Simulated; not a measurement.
# The cost of calculations on AlHBrClF2

AlHBrClF2 has 6 atoms, and is taken here as neutral and with spin multiplicity 1. A run at the CCSD(T)/def2-TZVPP level (208 basis functions) needed 2.0 min, on 4 threads of an Arm Neoverse V1. Every run below took under five minutes.

Neighbour distances: Al–Br 2.26 Å, Al–Cl 2.49 Å, Al–F 1.64 Å, Cl–H 1.29 Å. The geometry need not be a minimum. Single points, run with an electronic-structure code. Hardware for each run: 4 threads of an Arm Neoverse V1.

| Method | Basis | Energy (hartree) | Correlation energy (hartree) | HOMO–LUMO gap (eV) | Wall time | Notes |
| --- | --- | --- | --- | --- | --- | --- |
| BLYP-D4 | def2-TZVPP (208 functions) | −3477.44997 | – | – | 1.9 s |  |
| PBE-D4 | def2-TZVPP (208 functions) | −3476.52912 | – | – | 1.9 s |  |
| B97M-V | def2-TZVPP (208 functions) | −3476.71520 | – | – | 8.0 s |  |
| r²SCAN-D4 | def2-TZVPP (208 functions) | −3477.28114 | – | – | 4.1 s |  |
| HF | STO-3G (47 functions) | −3435.06435 | – | – | 0.15 s |  |
| B3LYP-D4 | def2-TZVPP (208 functions) | −3477.50253 | – | – | 2.5 s |  |
| PBE0-D4 | def2-TZVPP (208 functions) | −3476.67802 | – | 7.72 | 3.0 s |  |
| ωB97M-V | def2-TZVPP (208 functions) | −3477.20386 | – | – | 8.0 s |  |
| B2PLYP | def2-TZVPP (208 functions) | −3476.70143 | – | – | 4.7 s | 21 frozen orbitals |
| MP2 | def2-QZVPP (373 functions) | −3475.18246 | −1.44884 | – | 15 s | 21 frozen orbitals |
| RPA@PBE | def2-TZVPP (208 functions) | −3475.18829 | −1.60032 | – | 4.1 s | 21 frozen orbitals |
| CCSD(T) | def2-TZVPP (208 functions) | −3474.76531 | −1.11167 | – | 2.0 min | 21 frozen orbitals |

With matching settings and hardware, B2PLYP/def2-TZVPP took about 2.5 times as long as PBE-D4/def2-TZVPP, RPA@PBE/def2-TZVPP about 2.2 times and CCSD(T)/def2-TZVPP about 66 times. No ratio to PBE-D4/def2-TZVPP is drawn for MP2/def2-QZVPP, since the runs differ in settings.

The CCSD(T)/def2-TZVPP run was launched with `dft run in.yaml --threads 4 --pin off --events-out ev --progress --plain --max-ram 9574MiB`.

Each time is the wall time of a single run on a shared host, where other jobs can slow it. The program was a development build of December 2026, and later builds may differ in speed. Unless noted, its times include a search for a lower state from other starts. Results belong to these settings; their convergence is not shown here.
